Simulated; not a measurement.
# Timings for CH3ClK: PBE, CCSD(T) and more

CH3ClK has 6 atoms, and is taken here with a charge of +1 and with spin multiplicity 1. A run at the CCSD(T)/def2-TZVPPD level (175 basis functions) took 37 s, on 2 threads of an Arm Neoverse V1. Every run below took under a minute.

Neighbour distances: K–Cl 3.09 Å, C–Cl 1.79 Å, C–H 1.09 Å. Single points, run with an electronic-structure code. Hardware for each run: 2 threads of an Arm Neoverse V1.

| Method | Basis | Energy (hartree) | Correlation energy (hartree) | HOMO–LUMO gap (eV) | Wall time | Notes |
| --- | --- | --- | --- | --- | --- | --- |
| BLYP-D4 | def2-TZVPPD (175 functions) | −1099.88042 | – | – | 3.0 s |  |
| PBE-D4 | def2-TZVPPD (175 functions) | −1099.44074 | – | – | 2.2 s |  |
| B97M-V | def2-TZVPPD (175 functions) | −1099.63347 | – | – | 14 s |  |
| r²SCAN-D4 | def2-TZVPPD (175 functions) | −1099.81389 | – | – | 5.5 s |  |
| HF | STO-3G (30 functions) | −1086.76130 | – | – | 0.15 s |  |
| B3LYP-D4 | def2-TZVPPD (175 functions) | −1099.94220 | – | – | 4.0 s |  |
| PBE0-D4 | def2-TZVPPD (175 functions) | −1099.53546 | – | 7.76 | 3.3 s |  |
| ωB97M-V | def2-TZVPPD (175 functions) | −1099.82969 | – | – | 13 s |  |
| B2PLYP | def2-TZVPPD (175 functions) | −1099.58856 | – | – | 6.0 s | 11 frozen orbitals |
| MP2 | def2-QZVPPD (311 functions) | −1098.79467 | −0.60497 | – | 13 s | 11 frozen orbitals |
| CCSD(T) | def2-TZVPPD (175 functions) | −1098.75136 | −0.58735 | – | 37 s | 11 frozen orbitals |

With matching settings and hardware, ωB97M-V/def2-TZVPPD took about 5.7 times as long as PBE-D4/def2-TZVPPD, B2PLYP/def2-TZVPPD about 2.7 times and CCSD(T)/def2-TZVPPD about 17 times. No ratio to PBE-D4/def2-TZVPPD is drawn for MP2/def2-QZVPPD, since the runs differ in settings.

The CCSD(T)/def2-TZVPPD run was launched with `dft run in.yaml --threads 2 --pin off --events-out ev --progress --plain --max-ram 5222MiB`.

Each time is the wall time of a single run on a host shared with other jobs, which makes it rough. The times of the program are those of a development build of December 2026. Unless noted, its times include a search for a lower state from other starts. Results belong to these settings; their convergence is not shown here.
